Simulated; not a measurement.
# The cost of calculations on Sc2Al

The system is a crystal of composition Sc2Al. A relaxation of cell and atoms at the r²SCAN level (6 atoms, 8×8×8 k mesh) needed 68 s, on 1 thread of an Arm Neoverse V2.

Starting cell: 6 atoms, space group Fd-3m, edges of 5.663 Å, angles of 60°, 21.40 Å³ per atom. Relaxations of cell and atoms, run with an electronic-structure code. Settings: an 8×8×8 k mesh; no spin polarisation.

| Method | Basis | Relaxed volume (Å³/atom) | Gap (eV) | Wall time | Hardware |
| --- | --- | --- | --- | --- | --- |
| PBE | PAW, 420 eV | 22.20 | none | 19 s | 1 thread, Intel Xeon Platinum 8488C (Sapphire Rapids) |
| r²SCAN | PAW, 500 eV | 22.08 | none | 68 s | 1 thread, Arm Neoverse V2 |

No ratio is drawn from the two times, since the runs differ in hardware and settings.

The r²SCAN run was launched with `dft run input.yaml --threads 1 --pin off --max-ram 3072MiB --backend cpu --events-out ev --progress --plain --runs-dir out`.

Each time is the wall time of a single run on a shared host, where other jobs can slow it. The program was a development build of December 2026, and later builds may differ in speed. The results hold for the settings shown, and need not be converged.
